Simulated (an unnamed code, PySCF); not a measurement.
# C5H6ClFO at 5 levels of theory: results, times and hardware

C5H6ClFO (SMILES CCC=C(F)C(=O)Cl) has 14 atoms, and is taken here as neutral and with spin multiplicity 1. A run at the CCSD(T)/def2-SVP level (146 basis functions) needed 36 s in the unnamed code, on 4 threads of an Arm Neoverse V2.

Neighbour distances include: C–Cl 1.77 Å, C–F 1.33 Å, C–O 1.19 Å, C–C 1.34 to 1.53 Å. NMR calculations, run with PySCF 2.14.0 (with in-house routines). Settings: pcSseg-1 (173 functions); density fitting. Hardware for each run: 1 thread of an Arm Neoverse V2.
- PBE: mean C shielding 80.2 ppm, mean H shielding 28.72 ppm, HOMO–LUMO gap 3.65 eV
- PBE0 (continuum solvent, chloroform): mean C shielding 83.1 ppm, mean H shielding 28.66 ppm, HOMO–LUMO gap 5.67 eV

Another geometry was used too. Neighbour distances include: C–Cl 1.80 Å, C–F 1.34 Å, C–O 1.20 Å, C–C 1.36 to 1.54 Å. Single points, computed with the unnamed code. Hardware for each run: 4 threads of an Arm Neoverse V2.
- MP2 (def2-TZVPP, 343 functions; 12 frozen orbitals): 9.9 s; energy −828.24516 hartree, correlation energy −1.48555 hartree
- CCSD(T) (def2-SVP, 146 functions; 12 frozen orbitals): 36 s; energy −827.44588 hartree, correlation energy −1.27374 hartree

No cost ratio is given, since the runs differ in settings.

Another geometry was used too. Neighbour distances include: C–Cl 1.76 Å, C–F 1.35 Å, C–O 1.19 Å, C–C 1.34 to 1.53 Å. Single point, computed with the unnamed code. Settings: def2-SVP (146 functions); no search from other starts. r²SCAN-D4 took 1.9 s on 4 threads of an Arm Neoverse V2. Result: energy −828.74911 hartree.

The CCSD(T)/def2-SVP run was launched with `dft run input.yaml --threads 4 --pin off --max-ram 7830MiB --events-out events.jsonl --progress --plain --runs-dir runs`.

Times are wall-clock times, each measured once on a shared host, where other jobs can slow it. The unnamed code was a development build of December 2026, and later builds may differ in speed. Unless noted, its times include a search for a lower state from other starts. Results belong to these settings; their convergence is not shown here.
